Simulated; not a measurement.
# The cost of calculations on BSiPH4F

BSiPH4F (SMILES B[Si](F)=[PH2+]) has 8 atoms, and is taken here with a charge of +1 and with spin multiplicity 1. A run at the r²SCAN-D4/def2-SVP level (84 basis functions) took 0.64 s, on 2 threads of an Intel Xeon 6975P-C (Granite Rapids). Every run below took under ten seconds.

Neighbour distances include: Si–P 2.22 Å, Si–F 1.60 Å, B–Si 1.95 Å, P–H 1.40 to 1.41 Å. Single points, computed with an electronic-structure code. Hardware for each run: 2 threads of an Intel Xeon 6975P-C (Granite Rapids).
- r²SCAN-D4 (def2-SVP, 84 functions; no search from other starts): 0.64 s; energy −757.22924 hartree, HOMO–LUMO gap 3.24 eV
- HF (STO-3G, 32 functions): 0.10 s; energy −747.05879 hartree

No ratio is drawn from the two times, since the runs differ in settings.

The r²SCAN-D4/def2-SVP run was launched with `dft run input.yaml --threads 2 --pin off --max-ram 4350MiB --events-out events.jsonl --progress --plain --runs-dir runs`.

Times are wall-clock times, each measured once on a host shared with other jobs, which makes it rough. The program was a development build of December 2026, and later builds may differ in speed. Unless noted, its times include a search for a lower state from other starts. The results hold for the settings shown, and need not be converged.
